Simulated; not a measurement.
# The cost of calculations on C4H10Al

C4H10Al has 15 atoms, and is taken here with a charge of +1 and with spin multiplicity 1. A run at the r²SCAN-D4/def2-SVP level (124 basis functions) took 1.7 s, on 2 threads of an Arm Neoverse V2. Every run below took under ten seconds.

Neighbour distances: Al–C 1.96 Å, C–C 1.34 Å, C–H 1.08 to 1.10 Å. No bond of normal length joins C2H4 and C2H6Al, which come within 2.62 Å. Single points, run with an electronic-structure code. Hardware for each run: 2 threads of an Arm Neoverse V2.
- r²SCAN-D4 (def2-SVP, 124 functions; no search from other starts): 1.7 s; energy −400.27716 hartree
- HF (STO-3G, 39 functions): 0.16 s; energy −394.29569 hartree

No cost ratio is given, since the runs differ in settings.

The r²SCAN-D4/def2-SVP run was launched with `dft run input.yaml --threads 2 --pin off --max-ram 4350MiB --events-out events.jsonl --progress --plain --runs-dir runs`.

Times are wall-clock times, each measured once on a host shared with other jobs, which makes it rough. The times of the program are those of a development build of December 2026. Unless noted, its times include a search for a lower state from other starts. Results belong to these settings; their convergence is not shown here.
